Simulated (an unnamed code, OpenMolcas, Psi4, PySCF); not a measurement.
# How long does CCSD(T) take for C3H5F?

C3H5F has 9 atoms, and is taken here with a charge of +1 and with spin multiplicity 2. A run at the CCSD(T)/def2-SVP level (81 basis functions) took 57 s in the unnamed code, on 1 thread of an Arm Neoverse V2.

Neighbour distances: C–F 1.39 Å, C–C 1.32 to 1.49 Å, C–H 1.08 to 1.10 Å. Single points, computed with the unnamed code. Settings: def2-SVP (81 functions); unrestricted. Each one ran with 1 thread of an Arm Neoverse V2.

| Method | Energy (hartree) | Correlation energy (hartree) | Wall time | Notes |
| --- | --- | --- | --- | --- |
| PBE | −216.33409 | – | 8.1 s |  |
| revPBE | −216.52723 | – | 8.1 s |  |
| r²SCAN | −216.46914 | – | 17 s |  |
| HF | −215.41731 | – | 2.0 s |  |
| B3LYP | −216.58943 | – | 10 s |  |
| HSE06 | −216.33557 | – | 11 s |  |
| PBE0 | −216.34629 | – | 11 s |  |
| B2PLYP | −216.37118 | – | 11 s | 4 frozen orbitals |
| MP2 | −215.95405 | −0.53674 | 2.2 s | 4 frozen orbitals |
| RPA@PBE | −216.28108 | −0.93653 | 16 s | 4 frozen orbitals |
| CCSD(T) | −216.01374 | −0.59642 | 57 s | 4 frozen orbitals |

No ratio to PBE is drawn for the higher levels, because of different settings or searches for a lower state. MP2 gives 90 % of the correlation energy of CCSD(T).

The geometry is the same as above. Single points, run with Psi4 1.11. Settings: def2-SVP (81 functions); unrestricted.

| Method | Energy (hartree) | Correlation energy (hartree) | Notes |
| --- | --- | --- | --- |
| PBE | −216.33409 | – | also forces |
| r²SCAN | −216.46915 | – | also forces |
| HF | −215.41731 | – | also forces |
| B3LYP | −216.58943 | – |  |
| DSD-PBEP86 | −216.15067 | – | 4 frozen orbitals; density fitting for correlation |
| MP2 | −215.95405 | −0.53674 | 4 frozen orbitals |
| MP3 | −215.99052 | −0.57320 | 4 frozen orbitals |
| CCSD(T) | −216.01374 | −0.59642 | 4 frozen orbitals |

No ratio to PBE is drawn for the higher levels, since the runs differ in hardware or settings. MP2 gives 90 % of the correlation energy of CCSD(T).

The geometry is the same as above. Single points, computed with PySCF 2.14.0. Settings: unrestricted.

| Method | Basis | Energy (hartree) | Correlation energy (hartree) | Notes |
| --- | --- | --- | --- | --- |
| PBE | def2-SVP (81 functions) | −216.33409 | – |  |
| r²SCAN | def2-SVP (81 functions) | −216.46914 | – |  |
| B3LYP | def2-SVP (81 functions) | −216.58943 | – |  |
| B2PLYP | def2-SVP (81 functions) | −216.37118 | – | 4 frozen orbitals |
| MP2 | def2-TZVP (154 functions) | −216.34527 | −0.66809 | 4 frozen orbitals |
| CCSD(T) | def2-SVP (81 functions) | −216.01374 | −0.59642 | 4 frozen orbitals |

The geometry is the same as above. Single points, computed with OpenMolcas 26.06. Settings: def2-SVP (81 functions); unrestricted. Hardware for each run: 1 thread of an Arm Neoverse V1.

| Method | Energy (hartree) |
| --- | --- |
| PBE | −216.33409 |
| r²SCAN | −216.46914 |
| HF | −215.41731 |
| B3LYP | −216.58943 |

The CCSD(T)/def2-SVP (unnamed code) run was launched with `dft run input.yaml --threads 1 --pin off --max-ram 3480MiB --events-out events.jsonl --progress --plain --runs-dir runs`.

Times are wall-clock times, each measured once on a shared host, where other jobs can slow it. The unnamed code was a development build of December 2026, and later builds may differ in speed. Unless noted, its times include a search for a lower state from other starts. Results belong to these settings; their convergence is not shown here.
